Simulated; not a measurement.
# Timings for GaSi2H3: HF and r²SCAN

GaSi2H3 (SMILES [SiH2]=[SiH][Ga]) has 6 atoms, and is taken here as neutral and with spin multiplicity 3, which need not be its ground state. A run at the r²SCAN-D4/def2-SVP level (83 basis functions) needed 12 s, on 1 thread of an AMD EPYC (Zen 3). Every run below took under a minute.

Neighbour distances: Ga–Si 2.52 Å, Si–Si 2.34 Å, Si–H 1.49 to 1.54 Å. Single points, run with an electronic-structure code. Settings: unrestricted. Hardware for each run: 1 thread of an AMD EPYC (Zen 3).
- r²SCAN-D4 (def2-SVP, 83 functions; no search from other starts): 12 s; energy −2505.05223 hartree
- HF (STO-3G, 39 functions): 32 s; energy −2473.79687 hartree

No cost ratio is given, since the runs differ in settings. ⟨S²⟩ of the unrestricted determinant reaches 3.15, against 2.00 for a pure spin state.

The r²SCAN-D4/def2-SVP run was launched with `dft run input.yaml --threads 1 --pin off --max-ram 2610MiB --events-out events.jsonl --progress --plain --runs-dir runs`.

Times are wall-clock times, each measured once on a host shared with other jobs, which makes it rough. The times of the program are those of a development build of December 2026. Unless noted, its times include a search for a lower state from other starts. Results belong to these settings; their convergence is not shown here.
